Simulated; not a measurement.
# What LDA and CCSD(T) cost for CuI

CuI (SMILES [Cu][I]) has 2 atoms, and is taken here as neutral and with spin multiplicity 1. A run at the CCSD(T)/def2-QZVPP level (182 basis functions) finished in 13 s, on one NVIDIA H100 GPU and 2 threads of an AMD EPYC 7R13 (Zen 3).

Neighbour distances: Cu–I 2.38 Å. Single points, computed with an electronic-structure code. Settings: core potential.

| Method | Basis | Energy (hartree) | Correlation energy (hartree) | HOMO–LUMO gap (eV) | Dipole (D) | Wall time | Hardware | Notes |
| --- | --- | --- | --- | --- | --- | --- | --- | --- |
| LDA | def2-TZVPP (114 functions) | −1935.09879 | – | 1.92 | – | 0.55 s | 2 threads, AMD EPYC 7R13 (Zen 3) |  |
| revPBE-D4 | def2-TZVPP (114 functions) | −1938.22280 | – | 1.96 | – | 0.91 s | 2 threads, AMD EPYC 7R13 (Zen 3) |  |
| B97M-V | def2-TZVPP (114 functions) | −1937.91703 | – | 2.21 | – | 3.4 s | 2 threads, AMD EPYC 7R13 (Zen 3) |  |
| r²SCAN-D4 | def2-TZVPP (114 functions) | −1938.37663 | – | 2.37 | 4.26 | 1.9 s | 2 threads, AMD EPYC 7R13 (Zen 3) | also forces |
| HSE06-D4 | def2-TZVPP (114 functions) | −1938.04402 | – | 3.19 | – | 1.2 s | 2 threads, AMD EPYC 7R13 (Zen 3) |  |
| PBE0-D4 | def2-TZVPP (114 functions) | −1938.04817 | – | 3.95 | – | 1.3 s | 2 threads, AMD EPYC 7R13 (Zen 3) |  |
| r²SCAN0-D4 | def2-TZVPP (114 functions) | −1938.30268 | – | 4.26 | – | 1.8 s | 2 threads, AMD EPYC 7R13 (Zen 3) |  |
| PBE-QIDH | def2-TZVPP (114 functions) | −1937.63910 | – | – | – | 2.1 s | 2 threads, AMD EPYC 7R13 (Zen 3) | 13 frozen orbitals |
| RPA@PBE | def2-TZVPP (114 functions) | −1936.81687 | −1.21442 | – | – | 2.8 s | 2 threads, AMD EPYC 7R13 (Zen 3) | 13 frozen orbitals |
| CCSD(T) | def2-TZVPP (114 functions) | −1936.57987 | −0.92340 | – | – | 5.5 s | 2 threads, AMD EPYC 7R13 (Zen 3) | 13 frozen orbitals |
| CCSD(T) | def2-QZVPP (182 functions) | −1936.80981 | −1.11148 | – | – | 13 s | 1 × NVIDIA H100 + 2 threads, AMD EPYC 7R13 (Zen 3) | 13 frozen orbitals |

At the same numerical settings on the same kind of machine, PBE-QIDH/def2-TZVPP took about 0.60 times as long as B97M-V/def2-TZVPP, RPA@PBE/def2-TZVPP about 0.81 times and CCSD(T)/def2-TZVPP about 1.6 times. A ratio under one can come from fewer iterations or a quieter host. No ratio to B97M-V/def2-TZVPP is drawn for CCSD(T)/def2-QZVPP, since the runs differ in hardware and settings.

The CCSD(T)/def2-QZVPP run was launched with `dft run in.yaml --threads 2 --pin off --events-out ev --progress --plain --max-ram 32768MiB --backend cuda --devices 0, --max-vram 18GiB`.

Times are wall-clock times, each measured once on a shared host, where other jobs can slow it. Other jobs may have used the GPU too. The program was a development build of December 2026, and later builds may differ in speed. Unless noted, its times include a search for a lower state from other starts. Results belong to these settings; their convergence is not shown here.
